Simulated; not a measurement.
The cost of calculations on C2H4BCl

C2H4BCl (SMILES CC=BCl) has 8 atoms, and is taken here as neutral and with spin multiplicity 1. A run at the CCSD(T)/def2-TZVPP level (191 basis functions) took 49 s, on 2 threads of an Arm Neoverse V1.

Neighbour distances: B–Cl 1.68 Å, C–C 1.50 Å, B–C 1.38 Å, C–H 1.09 Å. Single points, computed with an electronic-structure code. Settings: def2-TZVPP (191 functions). Each run used 2 threads of an Arm Neoverse V1.

Method     Energy (hartree)  Correlation energy (hartree)  HOMO–LUMO gap (eV)  Wall time  Notes
PBE-D4     −563.36196        –                             –                   2.1 s
r²SCAN-D4  −563.59946        –                             –                   4.1 s
B3LYP-D4   −563.72961        –                             –                   2.5 s
PBE0-D4    −563.41426        –                             4.96                2.7 s
ωB97M-V    −563.61875        –                             –                   8.0 s
CCSD(T)    −562.96039        −0.68637                      –                   49 s       8 frozen orbitals

At the same numerical settings on the same kind of machine, r²SCAN-D4 took about 1.9 times as long as PBE-D4, ωB97M-V about 3.8 times and CCSD(T) about 23 times.

The CCSD(T) run was launched with:
    dft run in.yaml --threads 2 --pin off --events-out ev --progress --plain --max-ram 4352MiB

Each time is the wall time of a single run on a shared host, where other jobs can slow it. The program was a development build of December 2026, and later builds may differ in speed. Unless noted, its times include a search for a lower state from other starts. The results hold for the settings shown, and need not be converged.
